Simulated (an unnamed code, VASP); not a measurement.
# The cost of calculations on ScAgTe2

The system is a crystal of composition ScAgTe2. A relaxation of cell and atoms at the r²SCAN+rVV10 level (8 atoms, 6×4×4 k mesh) needed 3.0 min in the unnamed code, on 4 threads of an Arm Neoverse V1.

Starting cell: 8 atoms, space group Pmmn, edges of 4.153, 5.542 and 8.803 Å, angles of 90°, 25.33 Å³ per atom. Relaxation of cell and atoms, run with the unnamed code. Settings: plane waves to 500 eV with PAW; a 6×4×4 k mesh; no spin polarisation. r²SCAN+rVV10 took 3.0 min on 4 threads of an Arm Neoverse V1. Result: relaxed volume 26.40 Å³/atom, gap 0.31 eV.

The cell is the same as at the start above. Single point with forces, stress and fields on a grid, run with VASP 6.6.1. Settings: plane waves to 520 eV with PAW (Ag, Sc_sv, Te); a 6×4×4 k mesh; no spin polarisation; PBEsol. Result: gap 0.01 eV, pressure 0.1 GPa, largest force 0.031 eV/Å.

The r²SCAN+rVV10 run was launched with `dft run input.yaml --threads 4 --pin off --max-ram 4608MiB --backend cpu --events-out ev --progress --plain --runs-dir out`.

Each time is the wall time of a single run on a host shared with other jobs, which makes it rough. The unnamed code was a development build of December 2026, and later builds may differ in speed. Gaps are read on the k mesh, which can miss the band edges. The results hold for the settings shown, and need not be converged.
